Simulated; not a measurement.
C2HSi at 6 levels of theory: results, times and hardware

C2HSi has 4 atoms, and is taken here with a charge of −1 and with spin multiplicity 1. A run at the CCSD(T)/def2-TZVPPD level (139 basis functions) took 9.0 s, on 2 threads of an Intel Xeon Platinum 8259CL (Cascade Lake). Every run below took under ten seconds.

Neighbour distances: Si–C 1.86 to 2.12 Å, C–C 1.29 Å, Si–H 1.55 Å. Single points, run with an electronic-structure code. Settings: def2-TZVPPD (139 functions). Each one ran with 2 threads of an Intel Xeon Platinum 8259CL (Cascade Lake).

Method     Energy (hartree)  Correlation energy (hartree)  HOMO–LUMO gap (eV)  Wall time  Notes
PBE-D4     −365.97099        –                             –                   1.1 s
r²SCAN-D4  −366.13741        –                             –                   2.1 s
B3LYP-D4   −366.24253        –                             –                   1.9 s
PBE0-D4    −365.99408        –                             3.80                1.5 s
ωB97M-V    −366.17372        –                             –                   5.0 s
CCSD(T)    −365.59749        −0.45773                      –                   9.0 s      7 frozen orbitals

On like hardware and at like settings, r²SCAN-D4 took about 1.8 times as long as PBE-D4, ωB97M-V about 4.4 times and CCSD(T) about 7.8 times.

The CCSD(T) run was launched with:
    dft run in.yaml --threads 2 --pin off --events-out ev --progress --plain --max-ram 4352MiB

Times are wall-clock times, each measured once on a host shared with other jobs, which makes it rough. The program was a development build of December 2026, and later builds may differ in speed. Unless noted, its times include a search for a lower state from other starts. The results hold for the settings shown, and need not be converged.
